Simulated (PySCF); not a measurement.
# Timings for C5H9F3Ge: PBE and PBE0

C5H9F3Ge (SMILES FC(F)(F)C1C[CH2][GeH2][CH2]1) has 18 atoms, and is taken here as neutral and with spin multiplicity 1. An NMR calculation at the PBE0/pcSseg-1 level (222 basis functions) needed 54 s in PySCF, on 1 thread of an Arm Neoverse V1.

Neighbour distances include: Ge–C 1.97 Å, C–F 1.34 Å, C–C 1.51 to 1.54 Å, Ge–H 1.54 Å. NMR calculations, run with PySCF 2.14.0 (with in-house routines). Settings: pcSseg-1 (222 functions); density fitting. Each one ran with 1 thread of an Arm Neoverse V1.
- PBE: 60 s; mean C shielding 130.8 ppm, mean H shielding 29.15 ppm, HOMO–LUMO gap 7.23 eV
- PBE0 (continuum solvent, chloroform; also field gradients): 54 s; mean C shielding 138.3 ppm, mean H shielding 29.24 ppm, HOMO–LUMO gap 9.27 eV

No ratio is drawn from the two times, since the runs differ in settings.

Times are wall-clock times, each measured once on a host shared with other jobs, which makes it rough. Results belong to these settings; their convergence is not shown here.
